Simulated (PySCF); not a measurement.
# How long does PBE0 take for C4H13NSi2?

C4H13NSi2 (SMILES [SiH3]C[SiH2]NC1CC1) has 20 atoms, and is taken here as neutral and with spin multiplicity 1. An NMR calculation at the PBE0/pcSseg-1 level (198 basis functions) needed 32 s in PySCF, on 1 thread of an Arm Neoverse V1. Every run below took under a minute.

Neighbour distances include: Si–N 1.72 Å, Si–C 1.90 Å, C–N 1.42 Å, C–C 1.50 to 1.51 Å. NMR calculations with field gradients, run with PySCF 2.14.0 (with in-house routines). Settings: density fitting. Each one ran with 1 thread of an Arm Neoverse V1.
- PBE0 (pcSseg-1, 198 functions): 32 s; mean C shielding 177.7 ppm, mean H shielding 29.88 ppm, HOMO–LUMO gap 6.98 eV
- mPW1PW91 (def2-SVP, 171 functions): 24 s; mean C shielding 187.0 ppm, mean H shielding 30.11 ppm, HOMO–LUMO gap 7.23 eV

No ratio is drawn from the two times, since the runs differ in settings.

Times are wall-clock times, each measured once on a shared host, where other jobs can slow it. The results hold for the settings shown, and need not be converged.
